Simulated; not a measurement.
# C2H3K: results and run times by method

C2H3K (SMILES C=[CH][K]) has 6 atoms, and is taken here as neutral and with spin multiplicity 1. A run at the r²SCAN-D4/def2-SVP level (67 basis functions) needed 1.4 s, on 2 threads of an Arm Neoverse V1. Every run below took under ten seconds.

Neighbour distances: K–C 2.63 Å, C–C 1.32 Å, C–H 1.08 to 1.10 Å. Single points, computed with an electronic-structure code. Each run used 2 threads of an Arm Neoverse V1.
- r²SCAN-D4 (def2-SVP, 67 functions; no search from other starts): 1.4 s; energy −677.64281 hartree
- HF (STO-3G, 26 functions): 0.10 s; energy −669.52701 hartree

No cost ratio is given, since the runs differ in settings.

The r²SCAN-D4/def2-SVP run was launched with `dft run input.yaml --threads 2 --pin off --max-ram 4350MiB --events-out events.jsonl --progress --plain --runs-dir runs`.

Each time is the wall time of a single run on a shared host, where other jobs can slow it. The times of the program are those of a development build of December 2026. Unless noted, its times include a search for a lower state from other starts. Results belong to these settings; their convergence is not shown here.
